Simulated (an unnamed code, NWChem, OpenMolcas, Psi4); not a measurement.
The cost of calculations on C2H6B

C2H6B (SMILES [CH2]BC) has 9 atoms, and is taken here as neutral and with spin multiplicity 2.

Neighbour distances: B–C 1.53 to 1.56 Å, C–H 1.09 to 1.10 Å, B–H 1.20 Å. Single points, run with Psi4 1.11. Settings: unrestricted.

Method      Basis                      Energy (hartree)  Correlation energy (hartree)  Dipole (D)  Wall time  Hardware                                                Notes
PBE         6-311+G** (102 functions)  −104.47234        –                             0.79        50 s       1 thread, Intel Xeon Platinum 8259CL (Cascade Lake)
r²SCAN      6-311+G** (102 functions)  −104.56921        –                             0.74        2.4 min    1 thread, AMD EPYC 7R43 (Zen 3)                         also forces
HF          6-311+G** (102 functions)  −103.90253        –                             0.61        6.6 s      1 thread, Intel Xeon Platinum 8488C (Sapphire Rapids)
B3LYP       6-311+G** (102 functions)  −104.65337        –                             0.76        25 s       1 thread, Intel Xeon 6975P-C (Granite Rapids)
HSE06       6-311+G** (102 functions)  −104.50916        –                             0.75        90 s       1 thread, Intel Xeon Platinum 8488C (Sapphire Rapids)   also forces
ωB97M-V     6-311+G** (102 functions)  −104.56689        –                             0.78        4.0 min    1 thread, Intel Xeon Platinum 8488C (Sapphire Rapids)
DSD-PBEP86  6-311+G** (102 functions)  −104.39051        –                             –           42 s       1 thread, AMD EPYC 7R43 (Zen 3)                         3 frozen orbitals; density fitting for correlation
MP2         def2-TZVP (129 functions)  −104.32014        −0.40671                      –           2.0 s      1 thread, Intel Xeon 6975P-C (Granite Rapids)           3 frozen orbitals; density fitting; density fitting for correlation
MP3         6-311+G** (102 functions)  −104.30817        −0.40564                      –           40 s       1 thread, AMD EPYC 7R43 (Zen 3)                         3 frozen orbitals
CCSD        6-311+G** (102 functions)  −104.31409        −0.41156                      –           4.9 min    1 thread, Intel Xeon at 2.5 GHz (Skylake/Cascade Lake)  3 frozen orbitals

No ratio to PBE/6-311+G** is drawn for the higher levels, since the runs differ in hardware or settings. A busy host probably lengthened the run of CCSD/6-311+G**.

The geometry is the same as above. Single points, run with OpenMolcas 26.06. Settings: 6-311+G** (102 functions); unrestricted. Each one ran with 1 thread of an Intel Xeon Platinum 8259CL (Cascade Lake).

Method  Energy (hartree)  Dipole (D)  Notes
PBE     −104.47234        0.79        also forces
r²SCAN  −104.56920        0.74
HF      −103.90253        0.61        also forces
PBE0    −104.49933        0.75        also forces

At the same numerical settings on the same kind of machine, PBE0 took about as long as PBE. No ratio to PBE is drawn for r²SCAN, since the runs differ in settings.

The geometry is the same as above. Single points with forces, computed with NWChem 7.3.0. Settings: 6-311+G** (102 functions); unrestricted.

Method  Energy (hartree)  Correlation energy (hartree)  Dipole (D)  Hardware                                             Notes
SVWN5   −103.56594        –                             0.81        1 thread, Intel Xeon Platinum 8259CL (Cascade Lake)
HF      −103.90253        –                             0.61        1 thread, Intel Xeon Platinum 8259CL (Cascade Lake)
M06-2X  −104.58194        –                             0.76        1 thread, AMD EPYC 9R45 (Zen 5)
MP2     −104.26759        −0.36506                      –           1 thread, Intel Xeon Platinum 8259CL (Cascade Lake)  3 frozen orbitals

No ratio to SVWN5 is drawn for M06-2X or MP2, since the runs differ in hardware or settings.

Another geometry was used too. Neighbour distances: B–C 1.54 to 1.57 Å, C–H 1.10 to 1.11 Å, B–H 1.22 Å. Single points, computed with the unnamed code. Settings: def2-TZVP (129 functions); unrestricted. Each one ran with 1 thread of an Arm Neoverse V1.

Method   Energy (hartree)  Correlation energy (hartree)  Notes
PBE      −104.48168        –
r²SCAN   −104.57854        –
HF       −103.91268        –
B3LYP    −104.66286        –
B2PLYP   −104.53526        –                             3 frozen orbitals
MP2      −104.31986        −0.40718                      3 frozen orbitals
CCSD(T)  −104.38111        −0.46843                      3 frozen orbitals

No ratio to PBE is drawn for the higher levels, because of different settings or searches for a lower state. MP2 gives 87 % of the correlation energy of CCSD(T).

The CCSD(T)/def2-TZVP run was launched with:
    dft run molecule.yaml --threads 1 --pin off --max-ram 3480MiB --events-out events.jsonl --progress --plain --runs-dir runs

Each time is the wall time of a single run on a shared host, where other jobs can slow it. The results hold for the settings shown, and need not be converged.
